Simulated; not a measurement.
# What r²SCAN and CCSD(T) cost for ZnNH2OF

ZnNH2OF (SMILES N[O][Zn][F]) has 6 atoms, and is taken here as neutral and with spin multiplicity 1. A run at the CCSD(T)/def2-TZVP level (153 basis functions) took 2.4 min, on 1 thread of an Arm Neoverse V1.

Neighbour distances: Zn–F 1.75 Å, Zn–O 1.88 Å, N–O 1.35 Å, N–H 1.01 Å. Single points, computed with an electronic-structure code. Each run used 1 thread of an Arm Neoverse V1.
- r²SCAN-D4 (def2-SVP, 83 functions; no search from other starts): 2.7 s; energy −2009.77649 hartree
- HF (STO-3G, 35 functions): 1.2 s; energy −1984.05097 hartree

No cost ratio is given, since the runs differ in settings.

Another geometry was used too. Neighbour distances: Zn–F 1.71 Å, Zn–O 1.76 Å, N–O 1.44 Å, N–H 1.02 Å. Single point, computed with an electronic-structure code. Settings: def2-TZVP (153 functions). CCSD(T) (8 frozen orbitals) took 2.4 min on 1 thread of an Arm Neoverse V1. Result: energy −2009.11028 hartree, correlation energy −1.33455 hartree.

The CCSD(T)/def2-TZVP run was launched with `dft run input.yaml --threads 1 --pin off --max-ram 2610MiB --events-out events.jsonl --progress --plain --runs-dir runs`.

Times are wall-clock times, each measured once on a shared host, where other jobs can slow it. The program was a development build of December 2026, and later builds may differ in speed. Unless noted, its times include a search for a lower state from other starts. Results belong to these settings; their convergence is not shown here.
